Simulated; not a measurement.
# How long does CCSD(T) take for NaHSeS?

NaHSeS has 4 atoms, and is taken here as neutral and with spin multiplicity 1. A run at the CCSD(T)/def2-TZVPP level (136 basis functions) finished in 9.0 s, on 2 threads of an Intel Xeon 6975P-C (Granite Rapids). Every run below took under ten seconds.

Neighbour distances: Se–S 2.25 Å, Na–Se 2.63 Å, Na–S 2.74 Å, S–H 1.35 Å. Single points, computed with an electronic-structure code. Settings: def2-TZVPP (136 functions). Each one ran with 2 threads of an Intel Xeon 6975P-C (Granite Rapids).

| Method | Energy (hartree) | Correlation energy (hartree) | HOMO–LUMO gap (eV) | Wall time | Notes |
| --- | --- | --- | --- | --- | --- |
| PBE-D4 | −2962.06540 | – | – | 1.0 s |  |
| r²SCAN-D4 | −2962.64227 | – | – | 1.9 s |  |
| B3LYP-D4 | −2962.78159 | – | – | 1.2 s |  |
| PBE0-D4 | −2962.18801 | – | 3.58 | 1.4 s |  |
| ωB97M-V | −2962.53726 | – | – | 4.4 s |  |
| CCSD(T) | −2960.54754 | −0.66649 | – | 9.0 s | 15 frozen orbitals |

At the same numerical settings on the same kind of machine, r²SCAN-D4 took about 1.9 times as long as PBE-D4, ωB97M-V about 4.4 times and CCSD(T) about 9.0 times.

The CCSD(T) run was launched with `dft run in.yaml --threads 2 --pin off --events-out ev --progress --plain --max-ram 4352MiB`.

Times are wall-clock times, each measured once on a shared host, where other jobs can slow it. The program was a development build of December 2026, and later builds may differ in speed. Unless noted, its times include a search for a lower state from other starts. The results hold for the settings shown, and need not be converged.
